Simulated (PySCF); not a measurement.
# C3HClFN at 2 levels of theory: results, times and hardware

C3HClFN (SMILES N#CC(F)=CCl) has 7 atoms, and is taken here as neutral and with spin multiplicity 1. An NMR calculation at the ωB97X-D/pcSseg-1 level (114 basis functions) needed 16 s in PySCF, on 1 thread of an Arm Neoverse N1. Every run below took under a minute.

Neighbour distances include: C–Cl 1.70 Å, C–F 1.34 Å, C–N 1.15 Å, C–C 1.34 to 1.42 Å. NMR calculation with field gradients, run with PySCF 2.14.0 (with in-house routines). Settings: pcSseg-1 (114 functions); density fitting; continuum solvent, tetrahydrofuran. ωB97X-D took 16 s on 1 thread of an Arm Neoverse N1. Result: mean C shielding 52.5 ppm, mean H shielding 24.83 ppm, HOMO–LUMO gap 9.71 eV.

Another geometry was used too. Neighbour distances include: C–Cl 1.70 Å, C–F 1.34 Å, C–N 1.15 Å, C–C 1.33 to 1.42 Å. NMR calculation, run with PySCF 2.14.0 (with in-house routines). Settings: pcSseg-1 (114 functions); density fitting; continuum solvent, water. revPBE took 9.4 s on 1 thread of an Arm Neoverse N1. Result: mean C shielding 51.1 ppm, mean H shielding 24.17 ppm, HOMO–LUMO gap 3.94 eV.

Each time is the wall time of a single run on a shared host, where other jobs can slow it. Results belong to these settings; their convergence is not shown here.
